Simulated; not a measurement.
# How long does HSE06 take for Cd48NS47?

The system is a supercell of composition Cd48NS47 with a charge of +1 per cell. A run at the HSE06 level (96 atoms, 1×1×1 shifted k mesh) took 9.3 min, on one NVIDIA GB300 GPU and 8 threads of an Arm Neoverse V2. Every run below took under ten minutes.

Cell: 96 atoms, edges of 12.371, 14.284 and 13.421 Å, angles of 90°, 24.70 Å³ per atom. Single point with forces, populations and analysis of states, run with an electronic-structure code. Settings: plane waves to 420 eV with PAW; a 1×1×1 shifted k mesh; spin-polarised; symmetry off. HSE06 took 9.3 min on one NVIDIA GB300 GPU and 8 threads of an Arm Neoverse V2. Result: gap 0.17 eV, largest force 0.786 eV/Å.

At one k point in this cell, the results of HSE06 may be off. The forces show that the atoms are well away from equilibrium.

Starting cell: 96 atoms, edges of 12.371, 14.284 and 13.421 Å, angles of 90°, 24.70 Å³ per atom. Its atoms' positions may differ from those above. Relaxation of the atoms, run with an electronic-structure code. Further output: populations. Settings: plane waves to 420 eV with PAW; a 1×1×1 shifted k mesh; spin-polarised; symmetry off. PBEsol took 27 s on one NVIDIA GB300 GPU and 8 threads of an Arm Neoverse V2. Result: gap 0.03 eV, net moment 0.17 μB.

The HSE06 run was launched with `dft run in.yaml --threads 8 --pin off --max-ram 118750MiB --runs-dir r --events-out ev --progress --plain --backend cuda --devices 0,`.

Each time is the wall time of a single run on a host shared with other jobs, which makes it rough. Other jobs may have used the GPU too. The program was a development build of December 2026, and later builds may differ in speed. With spin, its times can include a search for a lower state. Gaps lie between the cell's highest filled and lowest empty level on the k mesh. Some runs may not have reached the lowest state. The results hold for the settings shown, and need not be converged.
